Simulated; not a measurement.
# What r²SCAN and PBE0 cost for C2FO2

C2FO2 (SMILES O=C=C([O-])F) has 5 atoms, and is taken here with a charge of −1 and with spin multiplicity 3, which need not be its ground state. A run at the PBE0/def2-TZVPD level (194 basis functions) needed 8.1 s, on 2 threads of an Arm Neoverse V1. Every run below took under ten seconds.

Neighbour distances: C–F 1.42 Å, C–O 1.21 to 1.22 Å, C–C 1.46 Å. Single point, computed with an electronic-structure code. Settings: def2-TZVPD (194 functions); unrestricted. PBE0 took 8.1 s on 2 threads of an Arm Neoverse V1. Result: energy −326.24207 hartree.

Another geometry was used too. Neighbour distances: C–F 1.53 Å, C–O 1.22 to 1.23 Å, C–C 1.35 Å. Single point, computed with an electronic-structure code. Settings: def2-SVPD (109 functions); unrestricted; no search from other starts. r²SCAN-D4 took 2.5 s on 2 threads of an Arm Neoverse V1. Result: energy −326.07066 hartree.

The PBE0/def2-TZVPD run was launched with `dft run input.yaml --threads 2 --pin off --max-ram 4350MiB --events-out events.jsonl --progress --plain --runs-dir runs`.

Each time is the wall time of a single run on a shared host, where other jobs can slow it. The program was a development build of December 2026, and later builds may differ in speed. Unless noted, its times include a search for a lower state from other starts. Results belong to these settings; their convergence is not shown here.
